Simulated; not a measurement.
The cost of calculations on AgSi12O24

The system is a supercell of composition AgSi12O24 with a charge of −1 per cell. A run at the HSE06 level (37 atoms, 1×1×1 shifted k mesh) finished in 29 s, on 8 threads of an Arm Neoverse V2, building on an earlier run.

Cell: 37 atoms, edges of 7.454, 7.454 and 10.042 Å, angles of 70.3°, 70.3° and 71.4°, 13.00 Å³ per atom. Single points with forces, computed with an electronic-structure code. Settings: a 1×1×1 shifted k mesh; no spin polarisation. Each run used 8 threads of an Arm Neoverse V2.

Method  Basis                         Gap (eV)  Largest force (eV/Å)  Wall time  Notes
PBE     PAW (an earlier set), 550 eV  2.64      0.027                 3.9 s
r²SCAN  PAW (an earlier set), 500 eV  2.94      0.395                 5.3 s
HSE06   PAW (an earlier set), 420 eV  3.57      0.484                 29 s       started from an earlier run; also populations and analysis of states

No ratio to PBE is drawn for r²SCAN or HSE06, since the runs differ in settings.

The HSE06 run was launched with:
    dft run input.yaml --threads 8 --pin off --max-ram 18841MiB --backend cpu --events-out ev --progress --plain --runs-dir out

Times are wall-clock times, each measured once on a host shared with other jobs, which makes it rough. The program was a development build of December 2026, and later builds may differ in speed. Gaps lie between the cell's highest filled and lowest empty level on the k mesh. The 1×1×1 mesh is coarse, and a denser one would cost more. The results hold for the settings shown, and need not be converged.
